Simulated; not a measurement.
# What revPBE0 and r²SCANh cost for CH7OSbSi

CH7OSbSi has 11 atoms, and is taken here with a charge of +1 and with spin multiplicity 2. A run at the r²SCANh/def2-TZVPP level (252 basis functions) needed 17 s, on 4 threads of an Arm Neoverse V2. Every run below took under a minute.

Neighbour distances include: C–Sb 2.18 Å, Si–O 1.65 Å, Si–C 1.85 Å, Sb–H 1.71 Å. Single points with forces, computed with an electronic-structure code. Settings: unrestricted; core potential. Each run used 4 threads of an Arm Neoverse V2.

| Method | Basis | Energy (hartree) | Wall time |
| --- | --- | --- | --- |
| revPBE0-D3(BJ)-ATM | def2-mTZVPP (141 functions) | −646.98780 | 5.0 s |
| r²SCANh | def2-TZVPP (252 functions) | −647.03548 | 17 s |

No cost ratio is given, since the runs differ in settings.

The r²SCANh/def2-TZVPP run was launched with `dft run in.yaml --threads 4 --pin off --events-out ev --progress --plain --max-ram 10444MiB`.

Each time is the wall time of a single run on a shared host, where other jobs can slow it. The times of the program are those of a development build of December 2026. Unless noted, its times include a search for a lower state from other starts. The results hold for the settings shown, and need not be converged.
